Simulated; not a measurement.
# The cost of calculations on Al7BN8

The system is a periodic cell of composition Al7BN8. A run at the r²SCAN level (96 atoms, 1×1×1 shifted k mesh) took 3.2 s, on one NVIDIA GB200 GPU and 8 threads of an Arm Neoverse V2.

Cell: 96 atoms, space group P1, edges of 9.158, 10.546 and 9.763 Å, angles of 90°, 9.82 Å³ per atom. Single point with forces, populations and analysis of states, run with an electronic-structure code. Settings: plane waves to 500 eV with PAW; a 1×1×1 shifted k mesh; no spin polarisation; symmetry off. r²SCAN took 3.2 s on one NVIDIA GB200 GPU and 8 threads of an Arm Neoverse V2. Result: gap 5.63 eV, largest force 0.359 eV/Å.

Starting cell: 96 atoms, space group P1, edges of 9.135, 10.548 and 9.780 Å, angles of 90°, 9.82 Å³ per atom. Relaxation of the atoms and part of the cell, computed with an electronic-structure code. Further output: populations. Settings: plane waves to 420 eV with PAW; a 1×1×1 shifted k mesh; no spin polarisation; symmetry off. PBEsol took 5.9 s on one NVIDIA GB200 GPU and 8 threads of an Arm Neoverse V2. Result: relaxed volume 9.82 Å³/atom, gap 4.89 eV.

The r²SCAN run was launched with `dft run in.yaml --threads 8 --pin off --max-ram 118750MiB --runs-dir r --events-out ev --progress --plain --backend cuda --devices 0, --max-vram 170GiB`.

Times are wall-clock times, each measured once on a host shared with other jobs, which makes it rough. Other jobs may have used the GPU too. The times of the program are those of a development build of December 2026. Gaps are read on the k mesh, which can miss the band edges. Results belong to these settings; their convergence is not shown here.
